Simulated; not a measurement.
# Si2N2H2 at 2 levels of theory: results, times and hardware

Si2N2H2 (SMILES N=[Si]=[Si]=N) has 6 atoms, and is taken here as neutral and with spin multiplicity 1. A run at the r²SCAN-D4/def2-SVP level (74 basis functions) finished in 1.5 s, on 1 thread of an Intel Xeon at 2.7 GHz. Every run below took under ten seconds.

Neighbour distances: Si–Si 2.26 Å, Si–N 1.61 Å, N–H 1.01 Å. Single points, run with an electronic-structure code. Hardware for each run: 1 thread of an Intel Xeon at 2.7 GHz.
- r²SCAN-D4 (def2-SVP, 74 functions; no search from other starts): 1.5 s; energy −689.20747 hartree, HOMO–LUMO gap 2.13 eV
- HF (STO-3G, 30 functions): 0.20 s; energy −679.63137 hartree

No cost ratio is given, since the runs differ in settings.

The r²SCAN-D4/def2-SVP run was launched with `dft run input.yaml --threads 1 --pin off --max-ram 2610MiB --events-out events.jsonl --progress --plain --runs-dir runs`.

Times are wall-clock times, each measured once on a host shared with other jobs, which makes it rough. The times of the program are those of a development build of December 2026. Unless noted, its times include a search for a lower state from other starts. The results hold for the settings shown, and need not be converged.
